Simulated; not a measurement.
# C3H9OP: results and run times by method

C3H9OP has 14 atoms, and is taken here with a charge of +1 and with spin multiplicity 2. A run at the LC-ωPBE/cc-pVTZ-DK level (280 basis functions) needed 1.8 min, on 4 threads of an Arm Neoverse V1.

Neighbour distances: P–O 1.48 Å, C–P 1.81 Å, C–H 1.09 Å. Single point with forces, run with an electronic-structure code. Settings: cc-pVTZ-DK (280 functions); unrestricted. LC-ωPBE took 1.8 min on 4 threads of an Arm Neoverse V1. Result: energy −536.79891 hartree.

Another geometry was used too. Neighbour distances: P–O 1.62 Å, C–P 1.84 Å, C–H 1.08 Å. Single point, computed with an electronic-structure code. Settings: STO-3G (38 functions); unrestricted. HF took 4.2 s on 1 thread of an Arm Neoverse V1. Result: energy −528.05102 hartree.

The LC-ωPBE/cc-pVTZ-DK run was launched with `dft run in.yaml --threads 4 --pin off --events-out ev --progress --plain --max-ram 10444MiB`.

Times are wall-clock times, each measured once on a host shared with other jobs, which makes it rough. The program was a development build of December 2026, and later builds may differ in speed. Unless noted, its times include a search for a lower state from other starts. Results belong to these settings; their convergence is not shown here.
